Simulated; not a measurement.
# C3H5Cl2In: results and run times by method

C3H5Cl2In has 11 atoms, and is taken here with a charge of +1 and with spin multiplicity 2. A run at the PBE-QIDH/def2-TZVP level (247 basis functions) needed 3.2 min, on 4 threads of an Arm Neoverse V2. Every run below took under five minutes.

Neighbour distances: In–Cl 2.32 to 2.33 Å, In–C 2.14 Å, C–C 1.32 to 1.49 Å, C–H 1.08 to 1.10 Å. Single point with forces, computed with an electronic-structure code. Settings: def2-TZVP (247 functions); unrestricted; core potential. BLYP took 73 s on 4 threads of an Arm Neoverse V2. Result: energy −1227.55864 hartree.

Another geometry was used too. Neighbour distances: In–Cl 2.17 to 2.69 Å, In–C 2.64 Å, C–C 1.26 to 1.34 Å, C–H 0.90 to 1.30 Å. No bond of normal length joins C3H4Cl2In and H, which come within 1.34 Å. The geometry need not be a minimum. Single point with forces, computed with an electronic-structure code. Settings: def2-TZVP (247 functions); unrestricted; core potential. PBE-QIDH (17 frozen orbitals) took 3.2 min on 4 threads of an Arm Neoverse V2. Result: energy −1226.61792 hartree.

The PBE-QIDH run was launched with `dft run in.yaml --threads 4 --pin off --events-out ev --progress --plain --max-ram 11315MiB`.

Each time is the wall time of a single run on a shared host, where other jobs can slow it. The program was a development build of December 2026, and later builds may differ in speed. Unless noted, its times include a search for a lower state from other starts. Results belong to these settings; their convergence is not shown here.
